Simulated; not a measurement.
# C6H18Ga2O2: results and run times by method

C6H18Ga2O2 has 28 atoms, and is taken here with a charge of +1 and with spin multiplicity 2. A run at the PBE0-D4/def2-SVP level (266 basis functions) took 19 s, on 4 threads of an Arm Neoverse V2.

Neighbour distances include: Ga–Ga 3.03 Å, Ga–O 1.99 Å, Ga–C 1.98 Å, C–O 1.42 Å. Single points, run with an electronic-structure code. Settings: def2-SVP (266 functions); unrestricted; no search from other starts. Each one ran with 4 threads of an Arm Neoverse V2.
- LDA (started from an earlier run): 5.5 s; energy −4229.23956 hartree
- PBE-D4 (started from an earlier run): 11 s; energy −4237.59884 hartree
- PBE0-D4: 19 s; energy −4237.71245 hartree

No ratio to PBE-D4 is drawn for PBE0-D4, since the runs differ in settings.

The PBE0-D4 run was launched with `dft run in.yaml --threads 4 --pin off --events-out ev --progress --plain --max-ram 6963MiB`.

Each time is the wall time of a single run on a shared host, where other jobs can slow it. The times of the program are those of a development build of December 2026. The results hold for the settings shown, and need not be converged.
